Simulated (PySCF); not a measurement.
CBrFOS: results and run times by method

CBrFOS (SMILES FBr.O=C=S) has 5 atoms, and is taken here as neutral and with spin multiplicity 1. An NMR calculation at the PBE0/pcSseg-2 level (214 basis functions) finished in 16 s in PySCF, on 1 thread of an AMD EPYC 9R45 (Zen 5). Every run below took under a minute.

Neighbour distances: Br–F 1.80 Å, C–S 1.58 Å, C–O 1.15 Å. No bond of normal length joins BrF and COS, which come within 2.86 Å. TDDFT calculation with polarisability, computed with PySCF 2.14.0 (with in-house routines). Settings: def2-SVPD (134 functions); density fitting. CAM-B3LYP (6 singlets and 2 triplets) took 6.7 s on 1 thread of an AMD EPYC 9R45 (Zen 5). Result: lowest singlet excitation 3.58 eV, HOMO–LUMO gap 7.88 eV.

The geometry is the same as above. NMR calculation with field gradients, computed with PySCF 2.14.0 (with in-house routines). Settings: pcSseg-2 (214 functions); density fitting. PBE0 took 16 s on 1 thread of an AMD EPYC 9R45 (Zen 5). Result: mean C shielding 17.5 ppm, HOMO–LUMO gap 5.43 eV.

Times are wall-clock times, each measured once on a shared host, where other jobs can slow it. Results belong to these settings; their convergence is not shown here.
